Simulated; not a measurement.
# Timings for GaAlSiHF2: HF and r²SCAN

GaAlSiHF2 has 6 atoms, and is taken here with a charge of +1 and with spin multiplicity 3, which need not be its ground state. A run at the r²SCAN-D4/def2-SVP level (101 basis functions) took 4.5 s, on 1 thread of an Intel Xeon 6975P-C (Granite Rapids).

Neighbour distances: Ga–Si 2.77 Å, Ga–Al 3.03 Å, Al–F 1.64 to 1.73 Å, Si–H 1.50 Å. Single points, computed with an electronic-structure code. Settings: unrestricted. Hardware for each run: 1 thread of an Intel Xeon 6975P-C (Granite Rapids).
- r²SCAN-D4 (def2-SVP, 101 functions; no search from other starts): 4.5 s; energy −2656.10899 hartree
- HF (STO-3G, 47 functions): 18 s; energy −2622.05192 hartree

No ratio is drawn from the two times, since the runs differ in settings. ⟨S²⟩ of the unrestricted determinant reaches 3.04, against 2.00 for a pure spin state.

The r²SCAN-D4/def2-SVP run was launched with `dft run input.yaml --threads 1 --pin off --max-ram 2610MiB --events-out events.jsonl --progress --plain --runs-dir runs`.

Times are wall-clock times, each measured once on a shared host, where other jobs can slow it. The times of the program are those of a development build of December 2026. Unless noted, its times include a search for a lower state from other starts. The results hold for the settings shown, and need not be converged.
